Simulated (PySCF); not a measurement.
C6H8O2Si: results and run times by method

C6H8O2Si (SMILES Oc1ccccc1O[SiH3]) has 17 atoms, and is taken here as neutral and with spin multiplicity 1. A TDDFT calculation at the PBE0/def2-SVPD level (254 basis functions) finished in 45 s in PySCF, on 1 thread of an Intel Xeon Platinum 8488C (Sapphire Rapids).

Neighbour distances include: Si–O 1.63 Å, C–O 1.36 Å, C–C 1.38 to 1.40 Å, Si–H 1.45 to 1.46 Å. TDDFT calculations with polarisability, run with PySCF 2.14.0 (with in-house routines). Settings: density fitting. Each run used 1 thread of an Intel Xeon Platinum 8488C (Sapphire Rapids).

Method  Basis                      Lowest singlet excitation (eV)  HOMO–LUMO gap (eV)  Wall time  Notes
PBE0    def2-SVPD (254 functions)  5.11                            6.18                45 s       6 singlets and 2 triplets
X3LYP   6-31++G** (214 functions)  4.72                            5.57                24 s       6 singlets and 2 triplets; Tamm–Dancoff

No cost ratio is given, since the runs differ in settings.

Times are wall-clock times, each measured once on a shared host, where other jobs can slow it. The results hold for the settings shown, and need not be converged.
